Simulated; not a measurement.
# What r²SCAN and CCSD(T) cost for CH6GaNSi

CH6GaNSi has 10 atoms, and is taken here as neutral and with spin multiplicity 1. A run at the CCSD(T)/def2-SVP level (108 basis functions) finished in 16 s, on 2 threads of an Intel Xeon at 2.5 GHz (Skylake/Cascade Lake).

Neighbour distances include: Ga–N 1.90 Å, Si–N 1.74 Å, Si–C 1.88 Å, Si–H 1.50 Å. Single points, run with an electronic-structure code. Each one ran with 2 threads of an Intel Xeon at 2.5 GHz (Skylake/Cascade Lake).

| Method | Basis | Energy (hartree) | Correlation energy (hartree) | HOMO–LUMO gap (eV) | Dipole (D) | Wall time | Notes |
| --- | --- | --- | --- | --- | --- | --- | --- |
| PBE0 | def2-TZVPD (225 functions) | −2310.42264 | – | 5.36 | 1.14 | 16 s | also forces |
| MP2 | def2-TZVPP (236 functions) | −2308.81988 | −0.71960 | – | – | 13 s | 16 frozen orbitals |
| CCSD(T) | def2-SVP (108 functions) | −2308.30126 | −0.66652 | – | – | 16 s | 16 frozen orbitals |

No ratio to PBE0/def2-TZVPD is drawn for MP2/def2-TZVPP or CCSD(T)/def2-SVP, since the runs differ in settings.

Another geometry was used too. Neighbour distances include: Ga–N 1.93 Å, Si–N 1.73 Å, Si–C 1.90 Å, Si–H 1.48 Å. Single point, computed with an electronic-structure code. Settings: def2-SVP (108 functions); no search from other starts. r²SCAN-D4 took 3.6 s on 2 threads of an Intel Xeon at 2.5 GHz (Skylake/Cascade Lake). Result: energy −2310.35818 hartree.

The CCSD(T)/def2-SVP run was launched with `dft run input.yaml --threads 2 --pin off --max-ram 4350MiB --events-out events.jsonl --progress --plain --runs-dir runs`.

Each time is the wall time of a single run on a shared host, where other jobs can slow it. The times of the program are those of a development build of December 2026. Unless noted, its times include a search for a lower state from other starts. The results hold for the settings shown, and need not be converged.
